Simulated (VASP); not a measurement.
# How long does r²SCAN take for BeAs?

The system is a crystal of composition BeAs. A run at the r²SCAN level (2 atoms, 18×18×18 k mesh) finished in 2.1 min in VASP, with 1 MPI rank on an AMD EPYC (Zen 5).

Cell: 2 atoms, space group Pm-3m, edges of 3.040 Å, angles of 90°, 14.05 Å³ per atom. Single points, computed with VASP 6.6.1. Settings: an 18×18×18 k mesh; no spin polarisation.

| Method | Basis | Gap (eV) | Pressure (GPa) | Wall time | Hardware | Notes |
| --- | --- | --- | --- | --- | --- | --- |
| PBE | PAW (As, Be), 520 eV | none | 0.2 | 37 s | 1 MPI rank, Intel Xeon Platinum 8375C (Ice Lake) | also fields on a grid |
| r²SCAN | PAW (As, Be), 660 eV | none | −0.9 | 2.1 min | 1 MPI rank, AMD EPYC (Zen 5) |  |

No cost ratio is given, since the runs differ in hardware and settings. The time of r²SCAN includes a first step with PBE, which took 24 s.

Each step of the r²SCAN run was launched with `mpirun -np 1 vasp_std > vasp.out`.

Each time is the wall time of a single run on a host shared with other jobs, which makes it rough. Results belong to these settings; their convergence is not shown here.
